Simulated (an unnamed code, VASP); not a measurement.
# What PBE and HSE06 cost for ZrSe2

The system is a slab of composition ZrSe2. A run at the HSE06 level (3 atoms, 6×6×1 k mesh) needed 26 s in the unnamed code, on one NVIDIA H100 GPU and 2 threads of an AMD EPYC 7R13 (Zen 3).

Cell: 3 atoms, edges of 3.811, 3.811 and 30.814 Å, angles of 90°, 90° and 120°. Single points with forces and stress, computed with the unnamed code. Settings: no spin polarisation.

| Method | Basis | k mesh | Gap (eV) | Largest force (eV/Å) | Wall time | Hardware | Notes |
| --- | --- | --- | --- | --- | --- | --- | --- |
| PBE | PAW, 420 eV | 12×12×1 | 0.58 | 0.162 | 5.2 s | 2 threads, AMD EPYC 7R13 (Zen 3) | also bands on a path and fields on a grid |
| r²SCAN | PAW, 500 eV | 12×12×1 | 0.90 | 0.001 | 13 s | 2 threads, AMD EPYC 7R13 (Zen 3) | also bands on a path |
| HSE06 | PAW, 420 eV | 6×6×1 | 1.26 | 0.074 | 26 s | 1 × NVIDIA H100 + 2 threads, AMD EPYC 7R13 (Zen 3) | also bands on a path and fields on a grid |
| LC-ωPBE | PAW, 420 eV | 6×6×1 | 5.59 | 0.283 | 54 s | 1 × NVIDIA H100 + 2 threads, AMD EPYC 7R13 (Zen 3) |  |
| PBE0 | PAW, 420 eV | 6×6×1 | 1.90 | 0.070 | 55 s | 1 × NVIDIA H100 + 2 threads, AMD EPYC 7R13 (Zen 3) | also bands on a path |

No ratio to PBE is drawn for the higher levels, since the runs differ in hardware or settings.

The cell is the same as above. Single points with forces and stress, run with VASP 6.6.1. Settings: a 6×6×1 k mesh; no spin polarisation. Each run used 1 MPI rank on an AMD EPYC (Zen 5).

| Method | Basis | Gap (eV) | Largest force (eV/Å) | Notes |
| --- | --- | --- | --- | --- |
| PBE | PAW (Se, Zr_sv), 400 eV | 0.57 | 0.165 | also fields on a grid |
| r²SCAN | PAW (Se, Zr_sv), 440 eV | 0.90 | 0.004 |  |
| r²SCANh | PAW (Se, Zr_sv), 440 eV | 1.40 | 0.073 |  |

The starting cell is the same as above. Relaxation of the atoms and part of the cell, run with the unnamed code. Settings: plane waves to 420 eV with PAW; a 6×6×1 k mesh; no spin polarisation. HSE06 took 2.3 min on one NVIDIA H100 GPU and 2 threads of an AMD EPYC 7R13 (Zen 3). Result: gap 1.23 eV.

Another structure of this composition, at the start: 3 atoms, edges of 3.799, 3.799 and 26.329 Å, angles of 90°, 90° and 120°. Relaxations of the atoms and part of the cell, computed with the unnamed code. Settings: a 12×12×1 k mesh; no spin polarisation. Hardware for each run: 2 threads of an Intel Xeon at 2.3 GHz.

| Method | Basis | Gap (eV) | Wall time |
| --- | --- | --- | --- |
| PBE-D3(BJ) | PAW (an earlier set), 420 eV | 0.38 | 70 s |
| r²SCAN | PAW (an earlier set), 500 eV | 0.90 | 2.8 min |

No cost ratio is given, since the runs differ in settings.

The r²SCAN (unnamed code, relaxation) run was launched with `dft run input.yaml --threads 2 --pin off --max-ram 4096MiB --backend cpu --events-out ev --progress --plain --runs-dir out`.

Times are wall-clock times, each measured once on a shared host, where other jobs can slow it. Other jobs may have used the GPU too. The unnamed code was a development build of December 2026, and later builds may differ in speed. Gaps lie between the cell's highest filled and lowest empty level on the k mesh. Results belong to these settings; their convergence is not shown here.
